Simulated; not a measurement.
What HF and r²SCAN cost for KGeSiH3

KGeSiH3 has 6 atoms, and is taken here as neutral and with spin multiplicity 1. A run at the r²SCAN-D4/def2-SVP level (89 basis functions) took 8.9 s, on 2 threads of an Intel Xeon at 2.5 GHz (Skylake/Cascade Lake).

Neighbour distances: K–Ge 3.17 Å, Ge–Si 2.39 Å, K–H 1.87 Å, Si–H 1.50 Å. No bond of normal length joins KGeSiH2 and H, which come within 1.99 Å. Single points, run with an electronic-structure code. Each run used 2 threads of an Intel Xeon at 2.5 GHz (Skylake/Cascade Lake).

Method     Basis                    Energy (hartree)  Wall time  Notes
r²SCAN-D4  def2-SVP (89 functions)  −2967.59082       8.9 s      no search from other starts
HF         STO-3G (43 functions)    −2931.92863       2.9 s

No cost ratio is given, since the runs differ in settings. A busy host probably lengthened the run of HF/STO-3G.

The r²SCAN-D4/def2-SVP run was launched with:
    dft run input.yaml --threads 2 --pin off --max-ram 4350MiB --events-out events.jsonl --progress --plain --runs-dir runs

Each time is the wall time of a single run on a host shared with other jobs, which makes it rough. The times of the program are those of a development build of December 2026. Unless noted, its times include a search for a lower state from other starts. Results belong to these settings; their convergence is not shown here.
